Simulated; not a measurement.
# Timings for Al31P33: PBEsol and HSE06

The system is a supercell of composition Al31P33. A run at the HSE06 level (64 atoms, 1×1×1 shifted k mesh) needed 2.8 min, on 7 threads of an Arm Neoverse V2.

Cell: 64 atoms, edges of 10.940 Å, angles of 90°, 20.46 Å³ per atom. Single point with forces, populations and analysis of states, run with an electronic-structure code. Settings: plane waves to 420 eV with PAW; a 1×1×1 shifted k mesh; no spin polarisation; symmetry off. HSE06 took 2.8 min on 7 threads of an Arm Neoverse V2. Result: gap 1.22 eV, largest force 0.122 eV/Å.

Starting cell: 64 atoms, edges of 10.940 Å, angles of 90°, 20.46 Å³ per atom. Its atoms' positions may differ from those above. Relaxation of the atoms, run with an electronic-structure code. Further output: populations. Settings: plane waves to 420 eV with PAW; a 1×1×1 shifted k mesh; no spin polarisation; symmetry off. PBEsol took 40 s on 7 threads of an Arm Neoverse V2. Result: gap 0.80 eV.

The HSE06 run was launched with `dft run in.yaml --threads 7 --pin off --max-ram 13300MiB --runs-dir r --events-out ev --progress --plain`.

Times are wall-clock times, each measured once on a host shared with other jobs, which makes it rough. The times of the program are those of a development build of December 2026. Gaps lie between the cell's highest filled and lowest empty level on the k mesh. The results hold for the settings shown, and need not be converged.
